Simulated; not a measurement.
# How long does RPA@PBE take for Fe6?

Fe6 has 6 atoms, and is taken here with a charge of +1 and with spin multiplicity 18, which need not be its ground state. A run at the RPA@PBE/def2-TZVP level (270 basis functions) finished in 46 s, on 4 threads of an Arm Neoverse V1, building on an earlier run. Every run below took under ten minutes.

Neighbour distances: Fe–Fe 2.27 to 2.75 Å. Single points, computed with an electronic-structure code. Settings: unrestricted; started from an earlier run. Hardware for each run: 4 threads of an Arm Neoverse V1.

| Method | Basis | Energy (hartree) | Correlation energy (hartree) | Wall time | Notes |
| --- | --- | --- | --- | --- | --- |
| PBE-D4 | def2-SVP (186 functions) | −7579.76777 | – | 2.6 min |  |
| r²SCAN-D4 | def2-SVP (186 functions) | −7581.00849 | – | 1.7 min | no search from other starts |
| PBE0-D4 | def2-SVP (186 functions) | −7579.62260 | – | 3.6 min | no search from other starts |
| MP2 | def2-TZVP (270 functions) | −7576.76673 | −2.80760 | 5.1 min | 30 frozen orbitals; no search from other starts |
| RPA@PBE | def2-TZVP (270 functions) | −7577.98730 | −5.09235 | 46 s | 30 frozen orbitals; no search from other starts |

No ratio to PBE-D4/def2-SVP is drawn for the higher levels, since the runs differ in settings. ⟨S²⟩ of the unrestricted determinant reaches 85.24, against 80.75 for a pure spin state.

The RPA@PBE/def2-TZVP run was launched with `dft run in.yaml --threads 4 --pin off --events-out ev --progress --plain --max-ram 4787MiB`.

Each time is the wall time of a single run on a shared host, where other jobs can slow it. The times of the program are those of a development build of December 2026. Unless noted, its times include a search for a lower state from other starts. The results hold for the settings shown, and need not be converged.
